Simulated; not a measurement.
# How long does CCSD(T) take for CH3OSi?

CH3OSi has 6 atoms, and is taken here with a charge of +1 and with spin multiplicity 1. A run at the CCSD(T)/def2-TZVPP level (146 basis functions) finished in 13 s, on 2 threads of an Arm Neoverse V1.

Neighbour distances: Si–C 1.67 Å, C–O 1.36 Å, Si–H 1.49 Å, O–H 0.98 Å. Single points, run with an electronic-structure code. Settings: def2-TZVPP (146 functions). Each one ran with 2 threads of an Arm Neoverse V1.
- PBE-D4: 1.2 s; energy −403.93871 hartree
- r²SCAN-D4: 2.5 s; energy −404.11843 hartree
- B3LYP-D4: 1.6 s; energy −404.23404 hartree
- PBE0-D4: 1.6 s; energy −403.95537 hartree, HOMO–LUMO gap 4.45 eV
- ωB97M-V: 5.5 s; energy −404.14333 hartree
- CCSD(T) (7 frozen orbitals): 13 s; energy −403.54859 hartree, correlation energy −0.55276 hartree

On like hardware and at like settings, r²SCAN-D4 took about 2.0 times as long as PBE-D4, ωB97M-V about 4.4 times and CCSD(T) about 10 times. The T1 diagnostic reaches 0.045, so coupled cluster is less dependable here than usual.

The CCSD(T) run was launched with `dft run in.yaml --threads 2 --pin off --events-out ev --progress --plain --max-ram 4352MiB`.

Times are wall-clock times, each measured once on a host shared with other jobs, which makes it rough. The program was a development build of December 2026, and later builds may differ in speed. Unless noted, its times include a search for a lower state from other starts. Results belong to these settings; their convergence is not shown here.
